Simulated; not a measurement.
# YS at 3 levels of theory: results, times and hardware

The system is a crystal of composition YS. A run at the r²SCAN level (2 atoms, 10×10×10 k mesh) finished in 6.5 s, on 2 threads of an Arm Neoverse V2.

Cell: 2 atoms, space group P-6m2, edges of 3.736, 3.736 and 3.602 Å, angles of 90°, 90° and 120°, 21.77 Å³ per atom. Single points with forces, stress and populations, computed with an electronic-structure code. Settings: a 10×10×10 k mesh; no spin polarisation. Each one ran with 2 threads of an Arm Neoverse V2.

| Method | Basis | Gap (eV) | Pressure (GPa) | Wall time | Notes |
| --- | --- | --- | --- | --- | --- |
| LDA | PAW, 420 eV | none | −5.7 | 2.4 s |  |
| PBEsol | PAW, 420 eV | none | −3.5 | 2.5 s |  |
| r²SCAN | PAW, 500 eV | none | 0.0 | 6.5 s | also fields on a grid |

No ratio to LDA is drawn for r²SCAN, since the runs differ in settings.

Starting cell: 2 atoms, space group P-6m2, edges of 3.741, 3.741 and 3.591 Å, angles of 90°, 90° and 120°, 21.76 Å³ per atom. Relaxation at fixed volume, run with an electronic-structure code. Settings: plane waves to 500 eV with PAW; a 10×10×10 k mesh; no spin polarisation. r²SCAN took 24 s on 2 threads of an Arm Neoverse V2. Result: no gap.

The r²SCAN (single point) run was launched with `dft run input.yaml --threads 2 --pin off --max-ram 2662MiB --backend cpu --events-out ev --progress --plain --runs-dir out`.

Times are wall-clock times, each measured once on a host shared with other jobs, which makes it rough. The times of the program are those of a development build of December 2026. The results hold for the settings shown, and need not be converged.
